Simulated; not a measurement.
# Timings for CH9AlOSi2: r²SCAN, CCSD(T) and more

CH9AlOSi2 (SMILES [SiH3][CH2][AlH][O][SiH3]) has 14 atoms, and is taken here as neutral and with spin multiplicity 1. A run at the CCSD(T)/def2-SVP level (127 basis functions) finished in 24 s, on 2 threads of an Intel Xeon at 2.5 GHz (Skylake/Cascade Lake). Every run below took under a minute.

Neighbour distances include: Si–O 1.64 Å, Al–O 1.71 Å, Si–C 1.88 Å, Al–C 1.96 Å. Single points, computed with an electronic-structure code. Each one ran with 2 threads of an Intel Xeon at 2.5 GHz (Skylake/Cascade Lake).

| Method | Basis | Energy (hartree) | Correlation energy (hartree) | HOMO–LUMO gap (eV) | Dipole (D) | Wall time | Notes |
| --- | --- | --- | --- | --- | --- | --- | --- |
| PBE0 | def2-SVPD (187 functions) | −939.41061 | – | 7.01 | 1.12 | 17 s | also forces |
| MP2 | def2-TZVPP (314 functions) | −938.69164 | −0.74452 | – | – | 22 s | 17 frozen orbitals |
| CCSD(T) | def2-SVP (127 functions) | −938.18943 | −0.67701 | – | – | 24 s | 17 frozen orbitals |

No ratio to PBE0/def2-SVPD is drawn for MP2/def2-TZVPP or CCSD(T)/def2-SVP, since the runs differ in settings.

Another geometry was used too. Neighbour distances include: Si–O 1.64 Å, Al–O 1.68 Å, Si–C 1.90 Å, Al–C 1.99 Å. Single point, run with an electronic-structure code. Settings: def2-SVP (127 functions); no search from other starts. r²SCAN-D4 took 4.2 s on 2 threads of an Intel Xeon at 2.5 GHz (Skylake/Cascade Lake). Result: energy −939.74866 hartree.

The CCSD(T)/def2-SVP run was launched with `dft run input.yaml --threads 2 --pin off --max-ram 4350MiB --events-out events.jsonl --progress --plain --runs-dir runs`.

Times are wall-clock times, each measured once on a host shared with other jobs, which makes it rough. The program was a development build of December 2026, and later builds may differ in speed. Unless noted, its times include a search for a lower state from other starts. The results hold for the settings shown, and need not be converged.
